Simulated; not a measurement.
How long does CCSD(T) take for GaH5S?

GaH5S has 7 atoms, and is taken here with a charge of −1 and with spin multiplicity 2. A run at the CCSD(T)/def2-TZVPD level (145 basis functions) needed 98 s, on 4 threads of an Intel Xeon at 2.5 GHz, building on an earlier run. Every run below took under five minutes.

Neighbour distances: Ga–S 2.60 Å, Ga–H 1.57 to 1.58 Å, S–H 1.34 Å. Single points, run with an electronic-structure code. Settings: def2-TZVPD (145 functions); unrestricted. Each run used 4 threads of an Intel Xeon at 2.5 GHz.

Method     Energy (hartree)  Correlation energy (hartree)  Wall time  Notes
PBE-D4     −2325.55850       –                             10 s       no search from other starts; started from an earlier run
r²SCAN-D4  −2325.98619       –                             20 s       no search from other starts; started from an earlier run
PBE0-D4    −2325.63198       –                             26 s
CCSD(T)    −2324.14523       −0.50035                      98 s       14 frozen orbitals; no search from other starts; started from an earlier run

No ratio to PBE-D4 is drawn for r²SCAN-D4, PBE0-D4 or CCSD(T), because of different settings or a start from an earlier run. The highest filled level lies above zero in at least one run, where the extra charge is then held only by the finite basis.

The CCSD(T) run was launched with:
    dft run in.yaml --threads 4 --pin off --events-out ev --progress --plain --max-ram 3916MiB

Times are wall-clock times, each measured once on a shared host, where other jobs can slow it. The program was a development build of December 2026, and later builds may differ in speed. Unless noted, its times include a search for a lower state from other starts. The results hold for the settings shown, and need not be converged.
